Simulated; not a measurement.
# Timings for C2H8BO: r²SCAN, CCSD(T) and more

C2H8BO (SMILES CB(C)[OH2+]) has 12 atoms, and is taken here with a charge of +1 and with spin multiplicity 1. A run at the CCSD(T)/def2-SVP level (96 basis functions) needed 4.2 s, on 2 threads of an Arm Neoverse V2.

Neighbour distances: B–O 1.50 Å, B–C 1.53 Å, O–H 0.98 Å, C–H 1.10 Å. Single points, computed with an electronic-structure code. Hardware for each run: 2 threads of an Arm Neoverse V2.

| Method | Basis | Energy (hartree) | Correlation energy (hartree) | HOMO–LUMO gap (eV) | Wall time | Notes |
| --- | --- | --- | --- | --- | --- | --- |
| PBE0 | def2-TZVPD (223 functions) | −180.72390 | – | 9.33 | 4.5 s | also forces |
| MP2 | def2-TZVPP (236 functions) | −180.50190 | −0.69085 | – | 2.8 s | 4 frozen orbitals |
| CCSD(T) | def2-SVP (96 functions) | −180.22621 | −0.62232 | – | 4.2 s | 4 frozen orbitals |

No ratio to PBE0/def2-TZVPD is drawn for MP2/def2-TZVPP or CCSD(T)/def2-SVP, since the runs differ in settings.

Another geometry was used too. Neighbour distances: B–O 1.43 Å, B–C 1.55 Å, O–H 0.97 Å, C–H 1.09 Å. Single point, computed with an electronic-structure code. Settings: def2-SVP (96 functions); no search from other starts. r²SCAN-D4 took 1.3 s on 2 threads of an Arm Neoverse V2. Result: energy −180.62544 hartree.

The CCSD(T)/def2-SVP run was launched with `dft run input.yaml --threads 2 --pin off --max-ram 4350MiB --events-out events.jsonl --progress --plain --runs-dir runs`.

Times are wall-clock times, each measured once on a shared host, where other jobs can slow it. The times of the program are those of a development build of December 2026. Unless noted, its times include a search for a lower state from other starts. The results hold for the settings shown, and need not be converged.
